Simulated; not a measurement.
# SiNHBrCl at 3 levels of theory: results, times and hardware

SiNHBrCl (SMILES N=[Si](Cl)Br) has 5 atoms, and is taken here as neutral and with spin multiplicity 1. A run at the CCSD(T)/def2-TZVP level (159 basis functions) finished in 45 s, on 2 threads of an Arm Neoverse V1. Every run below took under a minute.

Neighbour distances: Si–Br 2.22 Å, Si–Cl 2.04 Å, Si–N 1.60 Å, N–H 1.02 Å. Single points, run with an electronic-structure code. Each one ran with 2 threads of an Arm Neoverse V1.
- PBE0 (def2-TZVPD, 192 functions; also forces): 7.5 s; energy −3378.68864 hartree, HOMO–LUMO gap 5.94 eV, dipole 1.86 D
- CCSD(T) (def2-TZVP, 159 functions; 20 frozen orbitals): 45 s; energy −3376.82326 hartree, correlation energy −0.83432 hartree

No ratio is drawn from the two times, since the runs differ in settings.

Another geometry was used too. Neighbour distances: Si–Br 2.22 Å, Si–Cl 1.98 Å, Si–N 1.61 Å, N–H 1.01 Å. Single point, computed with an electronic-structure code. Settings: def2-SVP (87 functions); no search from other starts. r²SCAN-D4 took 1.4 s on 2 threads of an Arm Neoverse V1. Result: energy −3378.58469 hartree.

The CCSD(T)/def2-TZVP run was launched with `dft run input.yaml --threads 2 --pin off --max-ram 4350MiB --events-out events.jsonl --progress --plain --runs-dir runs`.

Times are wall-clock times, each measured once on a host shared with other jobs, which makes it rough. The times of the program are those of a development build of December 2026. Unless noted, its times include a search for a lower state from other starts. The results hold for the settings shown, and need not be converged.
